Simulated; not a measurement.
# Timings for Mg: PBE and r²SCAN

The system is a wire of composition Mg. A relaxation of the atoms and part of the cell at the r²SCAN level (1 atom, 1×1×23 k mesh) needed 1.7 min, on 2 threads of an Intel Xeon Platinum 8488C (Sapphire Rapids).

Starting cell: 1 atom, edges of 9.000, 9.300 and 2.773 Å, angles of 90°. Relaxation of the atoms and part of the cell, computed with an electronic-structure code. Further output: populations and fields on a grid. Settings: plane waves to 500 eV with PAW; a 1×1×23 k mesh; spin-polarised. r²SCAN took 1.7 min on 2 threads of an Intel Xeon Platinum 8488C (Sapphire Rapids). Result: gap 0.44 eV.

Another structure of this composition, at the start: 1 atom, edges of 9.000, 9.300 and 2.878 Å, angles of 90°. Relaxation of the atoms and part of the cell, run with an electronic-structure code. Further output: populations and fields on a grid. Settings: plane waves to 420 eV with PAW; a 1×1×22 k mesh; spin-polarised. PBE took 34 s on 2 threads of an Intel Xeon Platinum 8259CL (Cascade Lake). Result: gap 0.24 eV.

The r²SCAN run was launched with `dft run input.yaml --threads 2 --pin off --max-ram 5120MiB --backend cpu --events-out ev --progress --plain --runs-dir out`.

Each time is the wall time of a single run on a shared host, where other jobs can slow it. The program was a development build of December 2026, and later builds may differ in speed. With spin, its times can include a search for a lower state. Gaps lie between the cell's highest filled and lowest empty level on the k mesh. Some runs may not have reached the lowest state. The results hold for the settings shown, and need not be converged.
